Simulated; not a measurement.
# How long does B2PLYP take for C2H8FNSi?

C2H8FNSi (SMILES CC(F)N[SiH3]) has 13 atoms, and is taken here as neutral and with spin multiplicity 3, which need not be its ground state. A run at the B2PLYP/cc-pVTZ level (266 basis functions) needed 43 s, on 4 threads of an Arm Neoverse V1. Every run below took under a minute.

Neighbour distances include: Si–N 1.73 Å, C–F 1.41 Å, C–N 1.41 Å, C–C 1.51 Å. Single point with forces, computed with an electronic-structure code. Settings: cc-pVTZ (266 functions); unrestricted. B2PLYP (9 frozen orbitals) took 43 s on 4 threads of an Arm Neoverse V1. Result: energy −524.69459 hartree.

Another geometry was used too. Neighbour distances include: Si–N 1.88 Å, C–F 1.34 Å, C–N 1.27 Å, C–C 1.48 Å. The geometry need not be a minimum. Single point with forces, run with an electronic-structure code. Settings: def2-TZVP (209 functions); unrestricted. revPBE0-D4 took 7.5 s on 4 threads of an Arm Neoverse V1. Result: energy −524.72688 hartree, dipole 4.14 D.

The B2PLYP/cc-pVTZ run was launched with `dft run in.yaml --threads 4 --pin off --events-out ev --progress --plain --max-ram 10444MiB`.

Each time is the wall time of a single run on a host shared with other jobs, which makes it rough. The times of the program are those of a development build of December 2026. Unless noted, its times include a search for a lower state from other starts. Results belong to these settings; their convergence is not shown here.
